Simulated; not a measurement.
# How long does CCSDT(Q) take for CHBN?

CHBN has 4 atoms, and is taken here as neutral and with spin multiplicity 4, which need not be its ground state. A run at the CCSDT(Q)/cc-pVDZ level (47 basis functions) finished in 59 s, on 1 thread of an Arm Neoverse V1. Every run below took under five minutes.

Neighbour distances: B–N 1.31 Å, B–C 1.41 Å, C–H 1.07 Å. Single points, run with an electronic-structure code. Each run used 1 thread of an Arm Neoverse V1.

| Method | Basis | Energy (hartree) | Correlation energy (hartree) | Dipole (D) | Wall time | Notes |
| --- | --- | --- | --- | --- | --- | --- |
| PBE | cc-pVDZ (47 functions) | −117.93636 | – | – | 2.7 s | unrestricted |
| revPBE | cc-pVDZ (47 functions) | −118.06764 | – | – | 2.7 s | unrestricted |
| r²SCAN | cc-pVDZ (47 functions) | −118.03307 | – | 3.01 | 6.5 s | unrestricted; also forces |
| HF | cc-pVDZ (47 functions) | −117.44831 | – | – | 1.0 s | unrestricted |
| B3LYP | cc-pVDZ (47 functions) | −118.10134 | – | – | 1.4 s | unrestricted |
| PBE0 | cc-pVDZ (47 functions) | −117.95010 | – | 3.03 | 1.7 s | unrestricted; also forces |
| ωB97M-V | cc-pVDZ (47 functions) | −118.05097 | – | 3.14 | 6.5 s | unrestricted; also forces |
| B2PLYP | cc-pVDZ (47 functions) | −117.97176 | – | – | 1.8 s | 3 frozen orbitals; unrestricted |
| RPA@PBE | cc-pVDZ (47 functions) | −117.90859 | −0.49249 | – | 4.3 s | 3 frozen orbitals; unrestricted |
| FIC-NEVPT4(SD)(9,7) | 6-31G (29 functions) | −117.58861 | – | – | 3.1 s | frozen core; restricted open-shell |
| BCCD | cc-pVDZ (47 functions) | −117.74918 | −0.30086 | – | 3.7 s | 3 frozen orbitals; unrestricted |
| CCSD(T) | cc-pVDZ (47 functions) | −117.75998 | −0.31167 | – | 7.5 s | 3 frozen orbitals; unrestricted; also forces |
| CCSDT(Q) | cc-pVDZ (47 functions) | −117.76258 | −0.31427 | – | 59 s | 3 frozen orbitals; unrestricted |

No ratio to PBE/cc-pVDZ is drawn for the higher levels, because of different settings or searches for a lower state. ⟨S²⟩ of the unrestricted determinant reaches 3.94, against 3.75 for a pure spin state. CCSDT(Q)/cc-pVDZ lies 2.60 millihartree below CCSD(T)/cc-pVDZ.

The CCSDT(Q)/cc-pVDZ run was launched with `dft run in.yaml --threads 1 --pin off --events-out ev --progress --plain --max-ram 2393MiB`.

Each time is the wall time of a single run on a host shared with other jobs, which makes it rough. The times of the program are those of a development build of December 2026. Unless noted, its times include a search for a lower state from other starts. The results hold for the settings shown, and need not be converged.
